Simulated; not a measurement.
# The cost of calculations on Si3As4

The system is a crystal of composition Si3As4. A relaxation of cell and atoms at the r²SCAN+rVV10 level (7 atoms, 8×8×8 k mesh) needed 96 s, on 4 threads of an Arm Neoverse V2. Every run below took under five minutes.

Starting cell: 7 atoms, space group R-3m, edges of 11.484 Å, angles of 18.1°, 18.23 Å³ per atom. Relaxation of cell and atoms, run with an electronic-structure code. Settings: plane waves to 500 eV with PAW; an 8×8×8 k mesh; no spin polarisation. r²SCAN+rVV10 took 96 s on 4 threads of an Arm Neoverse V2. Result: relaxed volume 18.81 Å³/atom, no gap.

Starting cell: 7 atoms, space group R-3m, edges of 10.464 Å, angles of 22.8°, 21.62 Å³ per atom. Relaxation of cell and atoms, run with an electronic-structure code. Further output: fields on a grid. Settings: plane waves to 420 eV with PAW; a 6×6×6 k mesh; no spin polarisation. PBEsol took 50 s on 4 threads of an Arm Neoverse V2. Result: relaxed volume 18.23 Å³/atom, no gap.

The r²SCAN+rVV10 run was launched with `dft run input.yaml --threads 4 --pin off --max-ram 4608MiB --backend cpu --events-out ev --progress --plain --runs-dir out`.

Each time is the wall time of a single run on a shared host, where other jobs can slow it. The program was a development build of December 2026, and later builds may differ in speed. The results hold for the settings shown, and need not be converged.
